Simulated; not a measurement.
How long does PBE0 take for C18H54Si8?

C18H54Si8 (SMILES C[Si](C)(C)[Si](C)(C)[Si](C)(C)[Si](C)(C)[Si](C)(C)[Si](C)(C)[Si](C)(C)[Si](C)(C)C) has 80 atoms, and is taken here as neutral and with spin multiplicity 1. A run at the PBE0-D4/def2-SVP level (666 basis functions) finished in 8.0 s, on one NVIDIA H100 GPU and 2 threads of an AMD EPYC 7R13 (Zen 3), building on an earlier run. Every run below took under a minute.

Neighbour distances: Si–Si 2.36 Å, Si–C 1.89 to 1.91 Å, C–H 1.10 Å. Single points, run with an electronic-structure code. Settings: def2-SVP (666 functions); no search from other starts; density fitting; started from an earlier run. Hardware for each run: one NVIDIA H100 GPU and 2 threads of an AMD EPYC 7R13 (Zen 3).

Method     Energy (hartree)  HOMO–LUMO gap (eV)  Dipole (D)  Wall time  Notes
PBE-D4     −3031.20521       4.11                0.08        10 s       also forces
r²SCAN-D4  −3032.74123       4.43                0.08        11 s       also forces
PBE0-D4    −3031.61653       5.78                –           8.0 s

No ratio to PBE-D4 is drawn for r²SCAN-D4 or PBE0-D4, because of different settings or a start from an earlier run.

The PBE0-D4 run was launched with:
    dft run in.yaml --threads 2 --pin off --events-out ev --progress --plain --max-ram 32768MiB --backend cuda --devices 0, --max-vram 18GiB

Times are wall-clock times, each measured once on a shared host, where other jobs can slow it. Other jobs may have used the GPU too. The times of the program are those of a development build of December 2026. Results belong to these settings; their convergence is not shown here.
